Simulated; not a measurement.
# The cost of calculations on C3H6AgB

C3H6AgB has 11 atoms, and is taken here as neutral and with spin multiplicity 3, which need not be its ground state. A run at the PBE0/def2-TZVPD level (242 basis functions) took 20 s, on 2 threads of an Arm Neoverse V1. Every run below took under a minute.

Neighbour distances include: Ag–C 2.24 Å, Ag–B 2.37 Å, C–C 1.34 to 1.47 Å, B–C 1.52 Å. Single point, run with an electronic-structure code. Settings: def2-TZVPD (242 functions); unrestricted; core potential. PBE0 took 20 s on 2 threads of an Arm Neoverse V1. Result: energy −289.50864 hartree.

Another geometry was used too. Neighbour distances include: Ag–C 2.21 Å, Ag–B 2.30 Å, C–C 1.33 to 1.47 Å, B–C 1.53 Å. Single point, computed with an electronic-structure code. Settings: def2-SVP (117 functions); unrestricted; no search from other starts; core potential. r²SCAN-D4 took 6.9 s on 2 threads of an Arm Neoverse V1. Result: energy −289.46672 hartree.

The PBE0/def2-TZVPD run was launched with `dft run input.yaml --threads 2 --pin off --max-ram 4350MiB --events-out events.jsonl --progress --plain --runs-dir runs`.

Times are wall-clock times, each measured once on a shared host, where other jobs can slow it. The program was a development build of December 2026, and later builds may differ in speed. Unless noted, its times include a search for a lower state from other starts. Results belong to these settings; their convergence is not shown here.
